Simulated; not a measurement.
# C2H3BOS at 11 levels of theory: results, times and hardware

C2H3BOS has 8 atoms, and is taken here as neutral and with spin multiplicity 1. A run at the CCSD(T)/def2-TZVPP level (208 basis functions) needed 73 s, on 2 threads of an AMD EPYC 7B13 (Zen 3).

Neighbour distances include: C–S 1.61 Å, C–O 1.24 Å, B–O 1.72 Å, C–C 1.45 Å. Single points, computed with an electronic-structure code. Each one ran with 2 threads of an AMD EPYC 7B13 (Zen 3).

| Method | Basis | Energy (hartree) | Correlation energy (hartree) | HOMO–LUMO gap (eV) | Dipole (D) | Wall time | Notes |
| --- | --- | --- | --- | --- | --- | --- | --- |
| BLYP-D4 | def2-TZVPP (208 functions) | −576.25255 | – | 1.68 | – | 2.2 s |  |
| revPBE-D4 | def2-TZVPP (208 functions) | −576.18755 | – | 1.68 | – | 2.1 s |  |
| B97M-V | def2-TZVPP (208 functions) | −576.17291 | – | 2.12 | – | 8.5 s |  |
| r²SCAN-D4 | def2-TZVPP (208 functions) | −576.15779 | – | 1.95 | 2.00 | 4.5 s | also forces |
| HSE06-D4 | def2-TZVPP (208 functions) | −575.91975 | – | 3.03 | – | 3.1 s |  |
| LC-ωPBE | def2-TZVPP (208 functions) | −576.03327 | – | 8.83 | – | 2.7 s |  |
| PBE0-D4 | def2-TZVPP (208 functions) | −575.93664 | – | 3.81 | – | 2.9 s |  |
| B2PLYP | def2-TZVPP (208 functions) | −576.01632 | – | – | – | 6.5 s | 9 frozen orbitals |
| MP2 | def2-QZVPP (388 functions) | −575.44583 | −0.87286 | – | – | 21 s | 9 frozen orbitals |
| RPA@PBE | def2-TZVPP (208 functions) | −575.81333 | −1.32374 | – | – | 6.0 s | 9 frozen orbitals |
| CCSD(T) | def2-TZVPP (208 functions) | −575.44159 | −0.88759 | – | – | 73 s | 9 frozen orbitals |

At the same numerical settings on the same kind of machine, B2PLYP/def2-TZVPP took about 3.0 times as long as BLYP-D4/def2-TZVPP, RPA@PBE/def2-TZVPP about 2.7 times and CCSD(T)/def2-TZVPP about 33 times. No ratio to BLYP-D4/def2-TZVPP is drawn for r²SCAN-D4/def2-TZVPP or MP2/def2-QZVPP, since the runs differ in settings.

Neighbour distances at the start include: C–S 1.64 Å, C–O 1.26 Å, B–O 1.75 Å, C–C 1.45 Å. Geometry optimisations, run with an electronic-structure code.

| Method | Basis | Energy (hartree) | Dipole (D) | Wall time | Hardware |
| --- | --- | --- | --- | --- | --- |
| r²SCAN-D4 | def2-SVP (89 functions) | −575.81508 | 2.07 | 22 s | 1 thread, Intel Xeon 6975P-C (Granite Rapids) |
| PBE0-D4 | def2-TZVP (179 functions) | −575.93586 | 2.10 | 44 s | 2 threads, AMD EPYC 7B13 (Zen 3) |

No ratio is drawn from the two times, since the runs differ in hardware and settings.

The CCSD(T)/def2-TZVPP run was launched with `dft run in.yaml --threads 2 --pin off --events-out ev --progress --plain --max-ram 4352MiB`.

Times are wall-clock times, each measured once on a host shared with other jobs, which makes it rough. The program was a development build of December 2026, and later builds may differ in speed. Unless noted, its times include a search for a lower state from other starts. Results belong to these settings; their convergence is not shown here.
